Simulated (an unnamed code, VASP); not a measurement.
# Timings for RuPb2: r²SCAN

The system is a crystal of composition RuPb2. A relaxation of cell and atoms at the r²SCAN level (3 atoms, 6×6×4 k mesh) finished in 48 s in the unnamed code, on 1 thread of an Arm Neoverse V1.

Starting cell: 3 atoms, space group P4/mmm, edges of 3.095, 3.095 and 5.889 Å, angles of 90°, 18.80 Å³ per atom. Relaxation of cell and atoms, computed with the unnamed code. Settings: plane waves to 500 eV with PAW; a 6×6×4 k mesh; no spin polarisation. r²SCAN took 48 s on 1 thread of an Arm Neoverse V1. Result: relaxed volume 23.66 Å³/atom, no gap.

Another cell: 3 atoms, space group P4/mmm, edges of 3.262, 3.262 and 6.540 Å, angles of 90°, 23.19 Å³ per atom. Single point with forces and stress, computed with VASP 6.6.1. Settings: plane waves to 500 eV with PAW (Pb_d, Ru_pv); a 14×14×8 k mesh; no spin polarisation; PBEsol. Result: no gap, pressure 0.0 GPa.

The r²SCAN run was launched with `dft run input.yaml --threads 1 --pin off --max-ram 2560MiB --backend cpu --events-out ev --progress --plain --runs-dir out`.

Each time is the wall time of a single run on a host shared with other jobs, which makes it rough. The unnamed code was a development build of December 2026, and later builds may differ in speed. The results hold for the settings shown, and need not be converged.
